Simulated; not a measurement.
# ZnBPH3SF: results and run times by method

ZnBPH3SF has 8 atoms, and is taken here as neutral and with spin multiplicity 1. A run at the CCSD(T)/def2-TZVPP level (252 basis functions) finished in 3.4 min, on 4 threads of an Arm Neoverse V2.

Neighbour distances include: Zn–S 2.26 Å, Zn–P 2.63 Å, B–S 1.78 Å, B–P 1.95 Å. Single points, run with an electronic-structure code. Each one ran with 4 threads of an Arm Neoverse V2.

| Method | Basis | Energy (hartree) | Correlation energy (hartree) | HOMO–LUMO gap (eV) | Dipole (D) | Wall time | Notes |
| --- | --- | --- | --- | --- | --- | --- | --- |
| BLYP-D4 | def2-TZVPP (252 functions) | −2645.69711 | – | 4.50 | – | 2.5 s |  |
| revPBE-D4 | def2-TZVPP (252 functions) | −2645.34669 | – | 4.52 | – | 2.2 s |  |
| B97M-V | def2-TZVPP (252 functions) | −2645.05924 | – | 4.99 | – | 13 s |  |
| r²SCAN-D4 | def2-TZVPP (252 functions) | −2645.50440 | – | 4.95 | 2.15 | 7.0 s | also forces |
| CAM-B3LYP-D4 | def2-TZVPP (252 functions) | −2645.71718 | – | 8.84 | – | 5.0 s |  |
| HSE06-D4 | def2-TZVPP (252 functions) | −2644.96136 | – | 5.71 | – | 4.8 s |  |
| PBE0-D4 | def2-TZVPP (252 functions) | −2644.98351 | – | 6.48 | – | 4.5 s |  |
| B2PLYP | def2-TZVPP (252 functions) | −2645.01084 | – | – | – | 6.5 s | 21 frozen orbitals |
| MP2 | def2-QZVPP (444 functions) | −2643.47119 | −1.28040 | – | – | 22 s | 21 frozen orbitals |
| RPA@PBE | def2-TZVPP (252 functions) | −2643.78718 | −1.76016 | – | – | 6.0 s | 21 frozen orbitals |
| CCSD(T) | def2-TZVPP (252 functions) | −2643.34682 | −1.22381 | – | – | 3.4 min | 21 frozen orbitals |

With matching settings and hardware, B2PLYP/def2-TZVPP took about 2.6 times as long as BLYP-D4/def2-TZVPP, RPA@PBE/def2-TZVPP about 2.4 times and CCSD(T)/def2-TZVPP about 80 times. No ratio to BLYP-D4/def2-TZVPP is drawn for r²SCAN-D4/def2-TZVPP or MP2/def2-QZVPP, since the runs differ in settings.

The CCSD(T)/def2-TZVPP run was launched with `dft run in.yaml --threads 4 --pin off --events-out ev --progress --plain --max-ram 10444MiB`.

Each time is the wall time of a single run on a host shared with other jobs, which makes it rough. The times of the program are those of a development build of December 2026. Unless noted, its times include a search for a lower state from other starts. The results hold for the settings shown, and need not be converged.
